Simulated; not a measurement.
# C4H9BSi at 2 levels of theory: results, times and hardware

C4H9BSi (SMILES C#CBCC[SiH3]) has 15 atoms, and is taken here as neutral and with spin multiplicity 1. A run at the r²SCAN-D4/def2-SVP level (133 basis functions) took 2.0 s, on 4 threads of an Arm Neoverse V1.

Neighbour distances include: Si–C 1.90 Å, C–C 1.21 to 1.53 Å, B–C 1.50 to 1.58 Å, Si–H 1.46 to 1.47 Å. Single points, run with an electronic-structure code. Each one ran with 4 threads of an Arm Neoverse V1.

| Method | Basis | Energy (hartree) | Wall time | Notes |
| --- | --- | --- | --- | --- |
| r²SCAN-D4 | def2-SVP (133 functions) | −471.73184 | 2.0 s | no search from other starts |
| HF | STO-3G (43 functions) | −464.77079 | 0.16 s |  |

No cost ratio is given, since the runs differ in settings.

The r²SCAN-D4/def2-SVP run was launched with `dft run input.yaml --threads 4 --pin off --max-ram 7830MiB --events-out events.jsonl --progress --plain --runs-dir runs`.

Times are wall-clock times, each measured once on a shared host, where other jobs can slow it. The times of the program are those of a development build of December 2026. Unless noted, its times include a search for a lower state from other starts. The results hold for the settings shown, and need not be converged.
